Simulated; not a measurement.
# Cu2ZnSiS4: results and run times by method

The system is a crystal of composition Cu2ZnSiS4. A run at the r²SCAN level (8 atoms, 8×8×8 k mesh) needed 50 s, on 2 threads of an Arm Neoverse V1. Every run below took under a minute.

Cell: 8 atoms, space group I-42m, edges of 6.414 Å, angles of 131.9°, 131.9° and 70.3°, 17.89 Å³ per atom. Single points with forces, stress and bands on a path, run with an electronic-structure code. Settings: an 8×8×8 k mesh; no spin polarisation. Each run used 2 threads of an Arm Neoverse V1.
- PBE (plane waves to 420 eV with PAW): 25 s; gap 1.26 eV, pressure 2.4 GPa, largest force 0.123 eV/Å
- r²SCAN (plane waves to 500 eV with PAW): 50 s; gap 1.65 eV, pressure 0.0 GPa, largest force 0.001 eV/Å

No ratio is drawn from the two times, since the runs differ in settings.

The r²SCAN run was launched with `dft run input.yaml --threads 2 --pin off --max-ram 3686MiB --backend cpu --events-out ev --progress --plain --runs-dir out`.

Times are wall-clock times, each measured once on a host shared with other jobs, which makes it rough. The program was a development build of December 2026, and later builds may differ in speed. Gaps are read on the k mesh, which can miss the band edges. Results belong to these settings; their convergence is not shown here.
